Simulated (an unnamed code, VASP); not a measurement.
# Ga2C at 2 levels of theory: results, times and hardware

The system is a crystal of composition Ga2C. A relaxation of cell and atoms at the r²SCAN level (3 atoms, 6×6×6 k mesh) needed 3.7 min in the unnamed code, on 1 thread of an Intel Xeon Platinum 8259CL (Cascade Lake).

Starting cell: 3 atoms, space group I4/mmm, edges of 4.114 Å, angles of 125°, 125° and 81.5°, 15.00 Å³ per atom. Relaxation of cell and atoms, computed with the unnamed code. Settings: plane waves to 500 eV with PAW; a 6×6×6 k mesh; no spin polarisation. r²SCAN took 3.7 min on 1 thread of an Intel Xeon Platinum 8259CL (Cascade Lake). Result: relaxed volume 17.45 Å³/atom, no gap.

Starting cell: 3 atoms, space group I4/mmm, edges of 4.568 Å, angles of 138.6°, 138.6° and 59.9°, 13.73 Å³ per atom. Relaxation of cell and atoms, run with VASP 6.6.1. Settings: plane waves to 600 eV with PAW (C, Ga_d); an 8×8×8 k mesh; no spin polarisation; PBE. Result: relaxed volume 13.62 Å³/atom, no gap.

The r²SCAN run was launched with `dft run input.yaml --threads 1 --pin off --max-ram 2560MiB --backend cpu --events-out ev --progress --plain --runs-dir out`.

Each time is the wall time of a single run on a host shared with other jobs, which makes it rough. The times of the unnamed code are those of a development build of December 2026. The results hold for the settings shown, and need not be converged.
